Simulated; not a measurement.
# How long does PBE0 take for WH3SO3F?

WH3SO3F has 9 atoms, and is taken here with a charge of +1 and with spin multiplicity 2. A run at the PBE0/def2-SVPD level (178 basis functions) finished in 43 s, on 2 threads of an Arm Neoverse V1. Every run below took under five minutes.

Neighbour distances: W–S 2.12 Å, W–F 1.91 Å, W–O 1.86 to 1.90 Å, O–H 0.96 to 0.97 Å. Single point, computed with an electronic-structure code. Settings: def2-SVPD (178 functions); unrestricted; core potential. PBE0 took 43 s on 2 threads of an Arm Neoverse V1. Result: energy −791.61921 hartree.

Another geometry was used too. Neighbour distances: W–S 2.05 Å, W–F 1.98 Å, W–O 1.83 to 1.99 Å, O–H 0.90 to 0.98 Å. The geometry need not be a minimum. Single point with forces, run with an electronic-structure code. Settings: x2c-TZVPPall (305 functions); unrestricted. revPBE0-D3(BJ)-ATM took 2.4 min on 4 threads of an Intel Xeon Platinum 8259CL (Cascade Lake). Result: energy −16872.34164 hartree.

The PBE0/def2-SVPD run was launched with `dft run input.yaml --threads 2 --pin off --max-ram 5220MiB --events-out events.jsonl --progress --plain --runs-dir runs`.

Each time is the wall time of a single run on a host shared with other jobs, which makes it rough. The times of the program are those of a development build of December 2026. Unless noted, its times include a search for a lower state from other starts. The results hold for the settings shown, and need not be converged.
